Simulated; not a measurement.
# TaNH4O3: results and run times by method

TaNH4O3 (SMILES [NH2][Ta](=[O])([OH])[OH]) has 9 atoms, and is taken here as neutral and with spin multiplicity 1. A run at the CCSD(T)/def2-TZVPP level (236 basis functions) took 4.4 min, on 4 threads of an Arm Neoverse V2. Every run below took under five minutes.

Neighbour distances: Ta–O 1.72 to 1.92 Å, Ta–N 1.98 Å, O–H 0.96 Å, N–H 1.01 Å. Single points, run with an electronic-structure code. Settings: core potential. Hardware for each run: 4 threads of an Arm Neoverse V2.

| Method | Basis | Energy (hartree) | Correlation energy (hartree) | HOMO–LUMO gap (eV) | Dipole (D) | Wall time | Notes |
| --- | --- | --- | --- | --- | --- | --- | --- |
| LDA | def2-TZVPP (236 functions) | −338.05716 | – | 5.40 | – | 1.8 s |  |
| BLYP-D4 | def2-TZVPP (236 functions) | −340.18143 | – | 5.34 | – | 2.0 s |  |
| B97M-V | def2-TZVPP (236 functions) | −340.14406 | – | 5.96 | – | 9.5 s |  |
| r²SCAN-D4 | def2-TZVPP (236 functions) | −340.11958 | – | 5.99 | 3.74 | 5.5 s | also forces |
| HSE06-D4 | def2-TZVPP (236 functions) | −339.89197 | – | 6.92 | – | 3.0 s |  |
| PBE0-D4 | def2-TZVPP (236 functions) | −339.90586 | – | 7.69 | – | 2.8 s |  |
| r²SCANh-D4 | def2-TZVPP (236 functions) | −340.07519 | – | 6.86 | – | 4.9 s |  |
| B2PLYP | def2-TZVPP (236 functions) | −339.93291 | – | – | – | 5.5 s | 4 frozen orbitals |
| MP2 | def2-QZVPP (429 functions) | −339.60518 | −1.48007 | – | – | 17 s | 4 frozen orbitals |
| RPA@PBE | def2-TZVPP (236 functions) | −340.02357 | −1.99657 | – | – | 6.5 s | 4 frozen orbitals |
| CCSD(T) | def2-TZVPP (236 functions) | −339.50397 | −1.39290 | – | – | 4.4 min | 4 frozen orbitals |

With matching settings and hardware, B2PLYP/def2-TZVPP took about 3.1 times as long as LDA/def2-TZVPP, RPA@PBE/def2-TZVPP about 3.7 times and CCSD(T)/def2-TZVPP about 150 times. No ratio to LDA/def2-TZVPP is drawn for r²SCAN-D4/def2-TZVPP or MP2/def2-QZVPP, since the runs differ in settings.

The CCSD(T)/def2-TZVPP run was launched with `dft run in.yaml --threads 4 --pin off --events-out ev --progress --plain --max-ram 10444MiB`.

Each time is the wall time of a single run on a host shared with other jobs, which makes it rough. The program was a development build of December 2026, and later builds may differ in speed. Unless noted, its times include a search for a lower state from other starts. Results belong to these settings; their convergence is not shown here.
